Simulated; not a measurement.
Ge12NH23 at 9 levels of theory: results, times and hardware

Ge12NH23 has 36 atoms, and is taken here as neutral and with spin multiplicity 1. A run at the RPA@PBE/def2-SVP level (513 basis functions) needed 15 s, on one NVIDIA H100 GPU and 2 threads of an AMD EPYC 7R13 (Zen 3), building on an earlier run. Every run below took under a minute.

Neighbour distances: Ge–Ge 2.44 to 2.46 Å, Ge–N 1.87 Å, Ge–H 1.55 to 1.56 Å, N–H 1.03 Å. Single points, computed with an electronic-structure code. Hardware for each run: one NVIDIA H100 GPU and 2 threads of an AMD EPYC 7R13 (Zen 3).

Method      Basis                       Energy (hartree)  Correlation energy (hartree)  HOMO–LUMO gap (eV)  Dipole (D)  Wall time  Notes
PBE         def2-mTZVP (520 functions)  −24988.90215      –                             –                   1.15        8.5 s      density fitting; also forces
r²SCAN-D4   def2-SVP (513 functions)    −24989.57330      –                             4.47                –           8.5 s      no search from other starts; density fitting; started from an earlier run
HF          6-31G (379 functions)       −24968.18365      –                             11.28               –           7.5 s      no search from other starts
B3LYP-D4    6-31G (379 functions)       −24989.16671      –                             5.47                –           8.5 s      no search from other starts
PBE0-D4     def2-SVP (513 functions)    −24986.48611      –                             5.93                –           12 s       no search from other starts; density fitting; started from an earlier run
r²SCAN0-D4  def2-SVP (513 functions)    −24989.34022      –                             6.20                –           15 s       no search from other starts; density fitting; started from an earlier run
PBE-QIDH    def2-SVP (513 functions)    −24982.35928      –                             –                   –           13 s       109 frozen orbitals; no search from other starts; density fitting; started from an earlier run
MP2         def2-SVP (513 functions)    −24972.15645      −2.97038                      –                   –           10 s       109 frozen orbitals; no search from other starts; started from an earlier run
RPA@PBE     def2-SVP (513 functions)    −24973.42577      −4.50581                      –                   –           15 s       109 frozen orbitals; no search from other starts; started from an earlier run

No ratio to PBE/def2-mTZVP is drawn for the higher levels, since the runs differ in settings.

The RPA@PBE/def2-SVP run was launched with:
    dft run in.yaml --threads 2 --pin off --events-out ev --progress --plain --max-ram 32768MiB --backend cuda --devices 0, --max-vram 18GiB

Times are wall-clock times, each measured once on a host shared with other jobs, which makes it rough. Other jobs may have used the GPU too. The program was a development build of December 2026, and later builds may differ in speed. Unless noted, its times include a search for a lower state from other starts. The results hold for the settings shown, and need not be converged.
